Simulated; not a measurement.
# What PBE and CCSD(T) cost for C2H6AlBO

C2H6AlBO (SMILES C=[C]([AlH2])BO) has 11 atoms, and is taken here as neutral and with spin multiplicity 1. A run at the CCSD(T)/def2-TZVPP level (250 basis functions) needed 2.0 min, on 4 threads of an Arm Neoverse V1. Every run below took under five minutes.

Neighbour distances include: Al–C 1.94 Å, B–O 1.36 Å, C–C 1.35 Å, B–C 1.55 Å. Single points, run with an electronic-structure code. Each one ran with 4 threads of an Arm Neoverse V1.

| Method | Basis | Energy (hartree) | Correlation energy (hartree) | HOMO–LUMO gap (eV) | Dipole (D) | Wall time | Notes |
| --- | --- | --- | --- | --- | --- | --- | --- |
| PBE-D4 | def2-TZVPP (250 functions) | −422.04334 | – | 3.78 | 1.52 | 2.5 s | also forces |
| r²SCAN-D4 | def2-TZVPP (250 functions) | −422.27909 | – | 4.24 | 1.50 | 4.8 s | also forces |
| B3LYP-D4 | def2-TZVPP (250 functions) | −422.46149 | – | 5.53 | 1.45 | 4.4 s | also forces |
| PBE0-D4 | def2-TZVPP (250 functions) | −422.08377 | – | 5.92 | – | 2.8 s |  |
| ωB97X-V | def2-TZVPP (250 functions) | −422.31676 | – | 10.29 | – | 7.5 s |  |
| B2PLYP | def2-TZVPP (250 functions) | −422.14830 | – | – | – | 5.5 s | 9 frozen orbitals |
| MP2 | def2-QZVPP (478 functions) | −421.59688 | −0.78864 | – | – | 22 s | 9 frozen orbitals |
| CCSD(T) | def2-TZVPP (250 functions) | −421.60292 | −0.81009 | – | – | 2.0 min | 9 frozen orbitals |

On like hardware and at like settings, r²SCAN-D4/def2-TZVPP took about 1.9 times as long as PBE-D4/def2-TZVPP, and B3LYP-D4/def2-TZVPP about 1.8 times. No ratio to PBE-D4/def2-TZVPP is drawn for the other higher levels, since the runs differ in settings.

The CCSD(T)/def2-TZVPP run was launched with `dft run in.yaml --threads 4 --pin off --events-out ev --progress --plain --max-ram 10444MiB`.

Each time is the wall time of a single run on a shared host, where other jobs can slow it. The times of the program are those of a development build of December 2026. Unless noted, its times include a search for a lower state from other starts. The results hold for the settings shown, and need not be converged.
